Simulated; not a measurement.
# Cu3Cl6: results and run times by method

Cu3Cl6 has 9 atoms, and is taken here with a charge of +1 and with spin multiplicity 3, which need not be its ground state. A run at the PBE0-D4/def2-SVP level (201 basis functions) finished in 48 s, on 4 threads of an Arm Neoverse V1. Every run below took under a minute.

Neighbour distances: Cu–Cu 2.64 to 2.79 Å, Cu–Cl 2.09 to 2.40 Å, Cl–Cl 2.09 Å. Single points, run with an electronic-structure code. Settings: def2-SVP (201 functions); unrestricted; no search from other starts. Hardware for each run: 4 threads of an Arm Neoverse V1.
- PBE-D4 (started from an earlier run): 19 s; energy −7679.26610 hartree
- r²SCAN-D4 (started from an earlier run): 41 s; energy −7680.93523 hartree
- PBE0-D4: 48 s; energy −7679.47642 hartree

No ratio to PBE-D4 is drawn for r²SCAN-D4 or PBE0-D4, because of different settings or a start from an earlier run.

The PBE0-D4 run was launched with `dft run in.yaml --threads 4 --pin off --events-out ev --progress --plain --max-ram 4787MiB`.

Times are wall-clock times, each measured once on a host shared with other jobs, which makes it rough. The times of the program are those of a development build of December 2026. The results hold for the settings shown, and need not be converged.
